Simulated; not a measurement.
# GeSi2H3Cl at 2 levels of theory: results, times and hardware

GeSi2H3Cl has 7 atoms, and is taken here as neutral and with spin multiplicity 1. A run at the r²SCAN-D4/def2-SVP level (101 basis functions) took 1.7 s, on 1 thread of an Intel Xeon 6975P-C (Granite Rapids). Every run below took under ten seconds.

Neighbour distances: Ge–Cl 2.54 Å, Ge–Si 2.36 to 2.46 Å, Si–Cl 2.28 Å, Si–H 1.47 to 1.52 Å. Single points, run with an electronic-structure code. Each run used 1 thread of an Intel Xeon 6975P-C (Granite Rapids).

| Method | Basis | Energy (hartree) | HOMO–LUMO gap (eV) | Wall time | Notes |
| --- | --- | --- | --- | --- | --- |
| r²SCAN-D4 | def2-SVP (101 functions) | −3117.25722 | 0.76 | 1.7 s | no search from other starts |
| HF | STO-3G (48 functions) | −3079.21279 | – | 0.28 s |  |

No ratio is drawn from the two times, since the runs differ in settings.

The r²SCAN-D4/def2-SVP run was launched with `dft run input.yaml --threads 1 --pin off --max-ram 2610MiB --events-out events.jsonl --progress --plain --runs-dir runs`.

Each time is the wall time of a single run on a shared host, where other jobs can slow it. The times of the program are those of a development build of December 2026. Unless noted, its times include a search for a lower state from other starts. The results hold for the settings shown, and need not be converged.
